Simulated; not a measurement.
# The cost of calculations on ScTl

The system is a crystal of composition ScTl. A run at the r²SCAN level (2 atoms, 16×16×14 k mesh) needed 55 s, on 1 thread of an Intel Xeon Platinum 8375C (Ice Lake). Every run below took under a minute.

Cell: 2 atoms, space group P4/mmm, edges of 3.338, 3.338 and 4.217 Å, angles of 90°, 23.49 Å³ per atom. Single points with forces, stress, bands on a path, DOS, Bader charges and populations, computed with an electronic-structure code. Settings: a 16×16×14 k mesh. Each run used 1 thread of an Intel Xeon Platinum 8375C (Ice Lake).

| Method | Basis | Gap (eV) | Pressure (GPa) | Net moment (μB) | Wall time | Notes |
| --- | --- | --- | --- | --- | --- | --- |
| PBE | PAW, 420 eV | none | 0.0 | 0.33 | 44 s | spin-polarised; started from an earlier run |
| r²SCAN | PAW, 500 eV | none | −1.6 | – | 55 s | no spin polarisation; also fields on a grid |

No ratio is drawn from the two times, since the runs differ in settings.

The r²SCAN run was launched with `dft run input.yaml --threads 1 --pin off --max-ram 2560MiB --backend cpu --events-out ev --progress --plain --runs-dir out`.

Times are wall-clock times, each measured once on a shared host, where other jobs can slow it. The times of the program are those of a development build of December 2026. With spin, its times can include a search for a lower state. Results belong to these settings; their convergence is not shown here.
